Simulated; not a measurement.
The cost of calculations on CH3FMgN

CH3FMgN (SMILES C=[NH+][Mg][F]) has 7 atoms, and is taken here with a charge of +1 and with spin multiplicity 3, which need not be its ground state. A run at the PBE0/def2-TZVPD level (176 basis functions) finished in 36 s, on 1 thread of an Arm Neoverse V2. Every run below took under a minute.

Neighbour distances include: Mg–F 1.74 Å, Mg–N 2.06 Å, C–N 1.28 Å, N–H 1.03 Å. Single point, run with an electronic-structure code. Settings: def2-TZVPD (176 functions); unrestricted. PBE0 took 36 s on 1 thread of an Arm Neoverse V2. Result: energy −393.97678 hartree.

Another geometry was used too. Neighbour distances include: Mg–F 1.70 Å, Mg–N 2.05 Å, C–N 1.26 Å, N–H 1.03 Å. Single point, computed with an electronic-structure code. Settings: def2-SVP (75 functions); unrestricted; no search from other starts. r²SCAN-D4 took 6.6 s on 1 thread of an Arm Neoverse V2. Result: energy −393.85390 hartree.

The PBE0/def2-TZVPD run was launched with:
    dft run input.yaml --threads 1 --pin off --max-ram 2610MiB --events-out events.jsonl --progress --plain --runs-dir runs

Each time is the wall time of a single run on a host shared with other jobs, which makes it rough. The times of the program are those of a development build of December 2026. Unless noted, its times include a search for a lower state from other starts. Results belong to these settings; their convergence is not shown here.
